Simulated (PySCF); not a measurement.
# Timings for HfNH3Cl4: PBE, CCSD(T) and more

HfNH3Cl4 has 9 atoms, and is taken here as neutral and with spin multiplicity 1. A run at the CCSD(T)/def2-SVP level (133 basis functions) took 6.3 min in PySCF, on 2 threads of an Intel Xeon Platinum 8488C (Sapphire Rapids). Every run below took under ten minutes.

Neighbour distances: Hf–Cl 2.35 to 2.36 Å, Hf–N 2.41 Å, N–H 1.01 to 1.02 Å. Single points, computed with PySCF 2.14.0. Settings: density fitting; core potential. Hardware for each run: 2 threads of an Intel Xeon Platinum 8488C (Sapphire Rapids).

| Method | Basis | Energy (hartree) | Correlation energy (hartree) | HOMO–LUMO gap (eV) | Dipole (D) | Wall time | Notes |
| --- | --- | --- | --- | --- | --- | --- | --- |
| PBE-D4 | def2-TZVPP (297 functions) | −1945.03757 | – | 5.01 | 5.40 | 34 s |  |
| SVWN5 | def2-TZVPP (297 functions) | −1939.33750 | – | 4.91 | 5.44 | 23 s |  |
| r²SCAN-D4 | def2-TZVPP (297 functions) | −1945.71351 | – | 5.54 | 5.57 | 50 s |  |
| B3LYP-D4 | def2-TZVPP (297 functions) | −1945.92501 | – | 6.71 | 5.54 | 29 s |  |
| PBE0-D4 | def2-TZVPP (297 functions) | −1945.15850 | – | 7.20 | 5.59 | 27 s |  |
| ωB97M-V | def2-TZVPP (297 functions) | −1945.64253 | – | 11.51 | 5.62 | 2.0 min |  |
| B2PLYP | def2-TZVPP (297 functions) | −1945.16865 | – | – | – | 29 s | 21 frozen orbitals |
| MP2 | def2-TZVPP (297 functions) | −1943.44678 | −1.30846 | – | – | 11 s | 21 frozen orbitals |
| CCSD(T) | def2-SVP (133 functions) | −1942.44322 | −1.01398 | – | – | 6.3 min | 21 frozen orbitals |

On like hardware and at like settings, ωB97M-V/def2-TZVPP took about 3.5 times as long as PBE-D4/def2-TZVPP, B2PLYP/def2-TZVPP about 0.87 times and MP2/def2-TZVPP about 0.33 times. A ratio under one can come from fewer iterations or a quieter host. No ratio to PBE-D4/def2-TZVPP is drawn for CCSD(T)/def2-SVP, since the runs differ in settings.

The CCSD(T)/def2-SVP run was launched with `python input.py`.

Times are wall-clock times, each measured once on a shared host, where other jobs can slow it. Results belong to these settings; their convergence is not shown here.
